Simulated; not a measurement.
# Timings for C6H7NO2: r²SCAN, CCSD(T) and more

C6H7NO2 (SMILES C=C(O)C#CC(=O)NC) has 16 atoms, and is taken here as neutral and with spin multiplicity 1. A run at the CCSD(T)/def2-SVP level (161 basis functions) needed 3.1 min, on 2 threads of an Intel Xeon at 2.5 GHz (Skylake/Cascade Lake). Every run below took under five minutes.

Neighbour distances include: C–O 1.22 to 1.36 Å, C–N 1.37 to 1.45 Å, C–C 1.22 to 1.46 Å, O–H 0.97 Å. Single points, run with an electronic-structure code. Hardware for each run: 2 threads of an Intel Xeon at 2.5 GHz (Skylake/Cascade Lake).

| Method | Basis | Energy (hartree) | Correlation energy (hartree) | Wall time | Notes |
| --- | --- | --- | --- | --- | --- |
| MP2 | def2-TZVPP (377 functions) | −437.16820 | −1.61544 | 48 s | 9 frozen orbitals |
| CCSD(T) | def2-SVP (161 functions) | −436.45945 | −1.40996 | 3.1 min | 9 frozen orbitals |

No cost ratio is given, since the runs differ in settings.

Another geometry was used too. Neighbour distances include: C–O 1.21 to 1.36 Å, C–N 1.36 to 1.44 Å, C–C 1.21 to 1.44 Å, O–H 0.96 Å. Single point, run with an electronic-structure code. Settings: def2-SVP (161 functions); no search from other starts. r²SCAN-D4 took 6.3 s on 2 threads of an Intel Xeon at 2.5 GHz (Skylake/Cascade Lake). Result: energy −437.40748 hartree, HOMO–LUMO gap 3.72 eV.

The CCSD(T)/def2-SVP run was launched with `dft run input.yaml --threads 2 --pin off --max-ram 5220MiB --events-out events.jsonl --progress --plain --runs-dir runs`.

Times are wall-clock times, each measured once on a host shared with other jobs, which makes it rough. The times of the program are those of a development build of December 2026. Unless noted, its times include a search for a lower state from other starts. The results hold for the settings shown, and need not be converged.
